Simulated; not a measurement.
# CH10N2OSi2: results and run times by method

CH10N2OSi2 (SMILES NC[SiH](O)[SiH2]N) has 16 atoms, and is taken here as neutral and with spin multiplicity 1. A geometry optimisation at the B3LYP-D4/def2-SVP level (142 basis functions) took 3.2 min, on 2 threads of an Intel Xeon Platinum 8259CL (Cascade Lake).

Neighbour distances at the start include: Si–Si 2.32 Å, Si–O 1.61 Å, Si–N 1.70 Å, Si–C 1.89 Å. Geometry optimisations, run with an electronic-structure code. Settings: def2-SVP (142 functions).

| Method | Energy (hartree) | Dipole (D) | Wall time | Hardware |
| --- | --- | --- | --- | --- |
| PBE | −806.95742 | 2.78 | 34 s | 2 threads, Intel Xeon 6975P-C (Granite Rapids) |
| B3LYP-D4 | −807.59681 | 2.91 | 3.2 min | 2 threads, Intel Xeon Platinum 8259CL (Cascade Lake) |
| PBE0-D4 | −807.04658 | 2.96 | 88 s | 2 threads, Arm Neoverse V2 |

No ratio to PBE is drawn for B3LYP-D4 or PBE0-D4, since the runs differ in hardware.

The B3LYP-D4 run was launched with `dft run input.yaml --threads 2 --pin off --max-ram 3072MiB --backend cpu --events-out ev --progress --plain --runs-dir out`.

Each time is the wall time of a single run on a shared host, where other jobs can slow it. The program was a development build of December 2026, and later builds may differ in speed. Unless noted, its times include a search for a lower state from other starts. Results belong to these settings; their convergence is not shown here.
